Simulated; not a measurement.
# Timings for C47H27F3O: PBE, PBE0 and more

C47H27F3O (SMILES COc1ccc(-c2ccc(C#Cc3ccc(C#Cc4ccc(C#Cc5ccc(C#Cc6ccc(C(F)=C(F)F)cc6)cc5)cc4)cc3)cc2)cc1) has 78 atoms, and is taken here as neutral and with spin multiplicity 1. A run at the PBE0-D4/def2-SVP level (849 basis functions) needed 15 s, on one NVIDIA H100 GPU and 5 threads of an AMD EPYC 7R13 (Zen 3), building on an earlier run. Every run below took under a minute.

Neighbour distances: C–F 1.31 to 1.35 Å, C–O 1.35 to 1.41 Å, C–C 1.23 to 1.48 Å, C–H 1.09 to 1.11 Å. Single points, computed with an electronic-structure code. Settings: def2-SVP (849 functions); no search from other starts; density fitting; started from an earlier run. Hardware for each run: one NVIDIA H100 GPU and 5 threads of an AMD EPYC 7R13 (Zen 3).

| Method | Energy (hartree) | HOMO–LUMO gap (eV) | Dipole (D) | Wall time | Notes |
| --- | --- | --- | --- | --- | --- |
| PBE-D4 | −2177.69356 | 1.86 | – | 12 s |  |
| r²SCAN-D4 | −2179.01875 | 2.01 | 4.19 | 16 s | also forces |
| PBE0-D4 | −2177.80996 | 3.20 | – | 15 s |  |

No ratio to PBE-D4 is drawn for r²SCAN-D4 or PBE0-D4, because of different settings or a start from an earlier run.

The PBE0-D4 run was launched with `dft run in.yaml --threads 5 --pin off --events-out ev --progress --plain --max-ram 66560MiB --backend cuda --devices 0, --max-vram 37GiB`.

Times are wall-clock times, each measured once on a host shared with other jobs, which makes it rough. Other jobs may have used the GPU too. The times of the program are those of a development build of December 2026. Results belong to these settings; their convergence is not shown here.
